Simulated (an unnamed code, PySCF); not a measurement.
# C2H6BBrSi at 2 levels of theory: results, times and hardware

C2H6BBrSi (SMILES B[SiH]1CC1Br) has 11 atoms, and is taken here as neutral and with spin multiplicity 1. A run at the RPA@PBE0/cc-pVQZ level (472 basis functions) took 30 s in the unnamed code, on 4 threads of an Arm Neoverse V2.

Neighbour distances include: C–Br 1.94 Å, Si–C 1.92 to 1.94 Å, B–Si 1.90 Å, C–C 1.49 Å. Single point, run with the unnamed code. Settings: cc-pVQZ (472 functions). RPA@PBE0 (17 frozen orbitals) took 30 s on 4 threads of an Arm Neoverse V2. Result: energy −2966.61882 hartree, correlation energy −1.37070 hartree.

Neighbour distances include: C–Br 1.94 Å, Si–C 1.92 to 1.94 Å, B–Si 1.90 Å, C–C 1.49 Å. NMR calculation with field gradients, a triplet excitation and fields on a grid, run with PySCF 2.14.0 (with in-house routines). Settings: pcSseg-1 (146 functions); density fitting; PBE0. Result: mean C shielding 147.4 ppm, mean H shielding 26.45 ppm, HOMO–LUMO gap 4.10 eV.

The RPA@PBE0/cc-pVQZ run was launched with `dft run input.yaml --threads 4 --pin off --max-ram 10800MiB --backend cpu --events-out ev --progress --plain --runs-dir out`.

Times are wall-clock times, each measured once on a shared host, where other jobs can slow it. The unnamed code was a development build of December 2026, and later builds may differ in speed. Unless noted, its times include a search for a lower state from other starts. The results hold for the settings shown, and need not be converged.
